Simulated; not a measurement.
# How long does MP2 take for C4H11CuO2?

C4H11CuO2 has 18 atoms, and is taken here with a charge of +1 and with spin multiplicity 2. A run at the MP2/def2-QZVPP level (772 basis functions) finished in 2.5 min, on one NVIDIA H100 GPU and 2 threads of an AMD EPYC 7R13 (Zen 3).

Neighbour distances include: Cu–O 1.78 to 1.94 Å, C–O 1.39 Å, C–C 1.53 Å, O–H 0.96 Å. Single points, run with an electronic-structure code. Settings: unrestricted. Hardware for each run: one NVIDIA H100 GPU and 2 threads of an AMD EPYC 7R13 (Zen 3).

| Method | Basis | Energy (hartree) | Correlation energy (hartree) | Wall time | Notes |
| --- | --- | --- | --- | --- | --- |
| PBE-D4 | def2-TZVPP (404 functions) | −1949.29784 | – | 31 s |  |
| r²SCAN-D4 | def2-TZVPP (404 functions) | −1949.73285 | – | 35 s |  |
| B3LYP-D4 | def2-TZVPP (404 functions) | −1949.98458 | – | 29 s |  |
| PBE0-D4 | def2-TZVPP (404 functions) | −1949.31262 | – | 34 s |  |
| ωB97M-V | def2-TZVPP (404 functions) | −1949.67023 | – | 37 s |  |
| B2PLYP | def2-TZVPP (404 functions) | −1949.37187 | – | 25 s | 15 frozen orbitals |
| MP2 | def2-QZVPP (772 functions) | −1948.27446 | −1.76906 | 2.5 min | 15 frozen orbitals |

No ratio to PBE-D4/def2-TZVPP is drawn for the higher levels, because of different settings or searches for a lower state.

The MP2/def2-QZVPP run was launched with `dft run in.yaml --threads 2 --pin off --events-out ev --progress --plain --max-ram 22528MiB --backend cuda --devices 0, --max-vram 18GiB`.

Each time is the wall time of a single run on a host shared with other jobs, which makes it rough. Other jobs may have used the GPU too. The program was a development build of December 2026, and later builds may differ in speed. Unless noted, its times include a search for a lower state from other starts. Results belong to these settings; their convergence is not shown here.
